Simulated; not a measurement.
# What HF and r²SCAN cost for CH3GaN

CH3GaN (SMILES [CH2]1[NH][Ga]1) has 6 atoms, and is taken here as neutral and with spin multiplicity 2. A run at the r²SCAN-D4/def2-SVP level (75 basis functions) took 5.1 s, on 1 thread of an Arm Neoverse V2.

Neighbour distances include: Ga–N 2.02 Å, Ga–C 2.40 Å, C–N 1.40 Å, N–H 1.01 Å. Single points, computed with an electronic-structure code. Settings: unrestricted. Each one ran with 1 thread of an Arm Neoverse V2.
- r²SCAN-D4 (def2-SVP, 75 functions; no search from other starts): 5.1 s; energy −2019.08162 hartree
- HF (STO-3G, 31 functions): 4.5 s; energy −1993.79935 hartree

No ratio is drawn from the two times, since the runs differ in settings. ⟨S²⟩ of the unrestricted determinant reaches 1.71, against 0.75 for a pure spin state.

The r²SCAN-D4/def2-SVP run was launched with `dft run input.yaml --threads 1 --pin off --max-ram 2610MiB --events-out events.jsonl --progress --plain --runs-dir runs`.

Each time is the wall time of a single run on a host shared with other jobs, which makes it rough. The program was a development build of December 2026, and later builds may differ in speed. Unless noted, its times include a search for a lower state from other starts. The results hold for the settings shown, and need not be converged.
